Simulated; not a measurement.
# The cost of calculations on BSiPH

BSiPH has 4 atoms, and is taken here as neutral and with spin multiplicity 2. A run at the SC-NEVPT2(9,9)/cc-pVDZ level (55 basis functions) finished in 9.5 s, on 1 thread of an Intel Xeon 6975P-C (Granite Rapids). Every run below took under a minute.

Neighbour distances: Si–P 2.10 Å, B–Si 1.81 Å, B–H 1.18 Å. Single points, run with an electronic-structure code.

| Method | Basis | Energy (hartree) | Correlation energy (hartree) | Dipole (D) | Wall time | Hardware | Notes |
| --- | --- | --- | --- | --- | --- | --- | --- |
| PBE | cc-pVDZ (55 functions) | −655.80782 | – | – | 6.0 s | 1 thread, Intel Xeon 6975P-C (Granite Rapids) | unrestricted |
| B97M-V | cc-pVDZ (55 functions) | −656.00460 | – | – | 22 s | 1 thread, Intel Xeon 6975P-C (Granite Rapids) | unrestricted |
| r²SCAN | cc-pVDZ (55 functions) | −656.08113 | – | 1.35 | 17 s | 1 thread, Intel Xeon 6975P-C (Granite Rapids) | unrestricted; also forces |
| HF | cc-pVDZ (55 functions) | −654.81055 | – | – | 2.3 s | 1 thread, Intel Xeon 6975P-C (Granite Rapids) | unrestricted |
| B3LYP | cc-pVDZ (55 functions) | −656.18582 | – | – | 4.5 s | 1 thread, Intel Xeon 6975P-C (Granite Rapids) | unrestricted |
| r²SCANh | cc-pVDZ (55 functions) | −656.07471 | – | – | 9.0 s | 1 thread, Intel Xeon 6975P-C (Granite Rapids) | unrestricted |
| ωB97M-V | cc-pVDZ (55 functions) | −656.08358 | – | 1.52 | 15 s | 1 thread, Intel Xeon 6975P-C (Granite Rapids) | unrestricted; also forces |
| B2PLYP | cc-pVDZ (55 functions) | −655.85371 | – | – | 7.0 s | 1 thread, Intel Xeon 6975P-C (Granite Rapids) | 11 frozen orbitals; unrestricted |
| MP2 | STO-3G (24 functions) | −647.34765 | −0.14161 | – | 1.5 s | 1 thread, Intel Xeon 6975P-C (Granite Rapids) | 11 frozen orbitals; restricted open-shell; density fitting |
| RPA@PBE | cc-pVDZ (55 functions) | −655.24679 | −0.50152 | – | 9.5 s | 1 thread, Intel Xeon 6975P-C (Granite Rapids) | 11 frozen orbitals; unrestricted |
| RPA@PBE | cc-pVTZ (112 functions) | −655.38271 | −0.61662 | – | 7.5 s | 1 × NVIDIA H100 + 2 threads, AMD EPYC 7R13 (Zen 3) | 11 frozen orbitals; unrestricted |
| SC-NEVPT2(9,9) | cc-pVDZ (55 functions) | −655.06709 | – | – | 9.5 s | 1 thread, Intel Xeon 6975P-C (Granite Rapids) | frozen core; restricted open-shell |

No ratio to PBE/cc-pVDZ is drawn for the higher levels, because of different hardware or settings or searches for a lower state. ⟨S²⟩ of the unrestricted determinant reaches 1.79, against 0.75 for a pure spin state.

The SC-NEVPT2(9,9)/cc-pVDZ run was launched with `dft run in.yaml --threads 1 --pin off --events-out ev --progress --plain --max-ram 2393MiB`.

Times are wall-clock times, each measured once on a shared host, where other jobs can slow it. Other jobs may have used the GPU too. The program was a development build of December 2026, and later builds may differ in speed. Unless noted, its times include a search for a lower state from other starts. The results hold for the settings shown, and need not be converged.
